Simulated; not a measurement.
How long does CCSD(T) take for Mg3Zn?

Mg3Zn has 4 atoms, and is taken here with a charge of +1 and with spin multiplicity 2. A run at the CCSD(T)/def2-TZVP level (144 basis functions) needed 3.0 min, on 4 threads of an Arm Neoverse V1, building on an earlier run. Every run below took under five minutes.

Neighbour distances: Mg–Zn 2.94 to 3.12 Å, Mg–Mg 3.14 Å. Single points, run with an electronic-structure code. Settings: def2-TZVP (144 functions); unrestricted; no search from other starts; started from an earlier run. Each run used 4 threads of an Arm Neoverse V1.

Method    Energy (hartree)  Correlation energy (hartree)  Wall time  Notes
PBE       −2378.78435       –                             3.2 s      also forces
r²SCAN    −2379.30871       –                             9.5 s
HF        −2376.43091       –                             3.0 s
HSE06     −2378.83244       –                             4.2 s
LC-ωPBE   −2378.91068       –                             6.5 s
PBE0      −2378.84895       –                             4.4 s
PBE-QIDH  −2378.45023       –                             6.5 s      12 frozen orbitals
RPA@PBE   −2377.77288       −1.39808                      4.7 s      12 frozen orbitals
CCSD(T)   −2377.41689       −0.98599                      3.0 min    12 frozen orbitals

No ratio to PBE is drawn for the higher levels, since the runs differ in settings. ⟨S²⟩ of the unrestricted determinant reaches 1.06, against 0.75 for a pure spin state.

The CCSD(T) run was launched with:
    dft run in.yaml --threads 4 --pin off --events-out ev --progress --plain --max-ram 3916MiB

Each time is the wall time of a single run on a host shared with other jobs, which makes it rough. The program was a development build of December 2026, and later builds may differ in speed. The results hold for the settings shown, and need not be converged.
